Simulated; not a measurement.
# What PBE and PBE0 cost for Al4Sb3

Al4Sb3 has 7 atoms, and is taken here with a charge of +1 and with spin multiplicity 1. A run at the PBE0-D4/def2-TZVP level (298 basis functions) took 14 s, on 4 threads of an Arm Neoverse V1.

Neighbour distances: Al–Sb 2.57 Å, Al–Al 2.78 Å. No bond of normal length joins Al3Sb3 and Al, which come within 3.22 Å. Single points, computed with an electronic-structure code. Settings: def2-TZVP (298 functions); no search from other starts; core potential. Hardware for each run: 4 threads of an Arm Neoverse V1.

| Method | Energy (hartree) | HOMO–LUMO gap (eV) | Wall time | Notes |
| --- | --- | --- | --- | --- |
| PBE-D4 | −1689.91870 | 0.28 | 6.5 s | started from an earlier run |
| r²SCAN-D4 | −1690.60343 | 0.32 | 14 s | started from an earlier run |
| PBE0-D4 | −1690.01708 | 1.51 | 14 s |  |

No ratio to PBE-D4 is drawn for r²SCAN-D4 or PBE0-D4, because of different settings or a start from an earlier run.

The PBE0-D4 run was launched with `dft run in.yaml --threads 4 --pin off --events-out ev --progress --plain --max-ram 6963MiB`.

Times are wall-clock times, each measured once on a shared host, where other jobs can slow it. The times of the program are those of a development build of December 2026. The results hold for the settings shown, and need not be converged.
